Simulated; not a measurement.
# How long does r²SCAN take for ScW2CuO8?

The system is a periodic cell of composition ScW2CuO8. A run at the r²SCAN level (24 atoms, 3×3×4 k mesh) took 2.2 min, on 1 thread of an Intel Xeon Platinum 8259CL (Cascade Lake).

Cell: 24 atoms, space group C2/c, edges of 7.569, 7.569 and 5.085 Å, angles of 90.6°, 90.6° and 100.8°, 11.92 Å³ per atom. Single points with forces, stress, populations and field gradients, computed with an electronic-structure code. Settings: a 3×3×4 k mesh; no spin polarisation. Each run used 1 thread of an Intel Xeon Platinum 8259CL (Cascade Lake).
- PBE (plane waves to 420 eV with PAW): 76 s; gap 0.87 eV, pressure −5.8 GPa, largest force 0.946 eV/Å
- r²SCAN (plane waves to 500 eV with PAW): 2.2 min; gap 0.92 eV, pressure −11.7 GPa, largest force 1.330 eV/Å

No cost ratio is given, since the runs differ in settings. The forces show that the atoms are well away from equilibrium.

The r²SCAN run was launched with `dft run input.yaml --threads 1 --pin off --max-ram 2560MiB --backend cpu --events-out ev --progress --plain --runs-dir out`.

Each time is the wall time of a single run on a host shared with other jobs, which makes it rough. The program was a development build of December 2026, and later builds may differ in speed. Gaps are read on the k mesh, which can miss the band edges. The results hold for the settings shown, and need not be converged.
